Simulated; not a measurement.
# SrSn3Se4: results and run times by method

The system is a crystal of composition SrSn3Se4. A run at the r²SCAN level (8 atoms, 6×6×6 k mesh) needed 47 s, on 2 threads of an Arm Neoverse V1. Every run below took under a minute.

Cell: 8 atoms, space group I4/mmm, edges of 7.468 Å, angles of 131.9°, 131.9° and 70.4°, 28.30 Å³ per atom. Single points with forces, stress and bands on a path, computed with an electronic-structure code. Settings: a 6×6×6 k mesh; no spin polarisation. Hardware for each run: 2 threads of an Arm Neoverse V1.

| Method | Basis | Gap (eV) | Pressure (GPa) | Largest force (eV/Å) | Wall time |
| --- | --- | --- | --- | --- | --- |
| PBE | PAW, 420 eV | 0.13 | 0.8 | 0.012 | 21 s |
| r²SCAN | PAW, 500 eV | none | 0.0 | 0.000 | 47 s |

No cost ratio is given, since the runs differ in settings.

The r²SCAN run was launched with `dft run input.yaml --threads 2 --pin off --max-ram 3686MiB --backend cpu --events-out ev --progress --plain --runs-dir out`.

Each time is the wall time of a single run on a shared host, where other jobs can slow it. The program was a development build of December 2026, and later builds may differ in speed. Gaps are read on the k mesh, which can miss the band edges. Results belong to these settings; their convergence is not shown here.
